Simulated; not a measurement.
# Timings for B2H4Br2: r²SCAN and CCSD(T)

B2H4Br2 (SMILES [BH2-]1[Br+][BH2-][Br+]1) has 8 atoms, and is taken here as neutral and with spin multiplicity 3, which need not be its ground state. A run at the CCSD(T)/STO-3G level (50 basis functions) took 11 s, on 4 threads of an Arm Neoverse V1.

Neighbour distances: B–Br 2.07 Å, B–H 1.17 to 1.18 Å. Single point, computed with an electronic-structure code. Settings: def2-SVP (112 functions); unrestricted; no search from other starts. r²SCAN-D4 took 4.8 s on 2 threads of an Arm Neoverse V1. Result: energy −5199.52805 hartree.

Another geometry was used too. Neighbour distances: B–Br 1.90 to 2.51 Å, B–H 0.79 to 1.30 Å. No bond of normal length joins B2H3Br2 and H, which come within 1.67 Å. The geometry need not be a minimum. Single point, run with an electronic-structure code. Settings: STO-3G (50 functions); unrestricted. CCSD(T) (30 frozen orbitals) took 11 s on 4 threads of an Arm Neoverse V1. Result: energy −5140.00379 hartree, correlation energy −0.12797 hartree.

The CCSD(T)/STO-3G run was launched with `dft run in.yaml --threads 4 --pin off --events-out ev --progress --plain --max-ram 10444MiB`.

Times are wall-clock times, each measured once on a host shared with other jobs, which makes it rough. The program was a development build of December 2026, and later builds may differ in speed. Unless noted, its times include a search for a lower state from other starts. The results hold for the settings shown, and need not be converged.
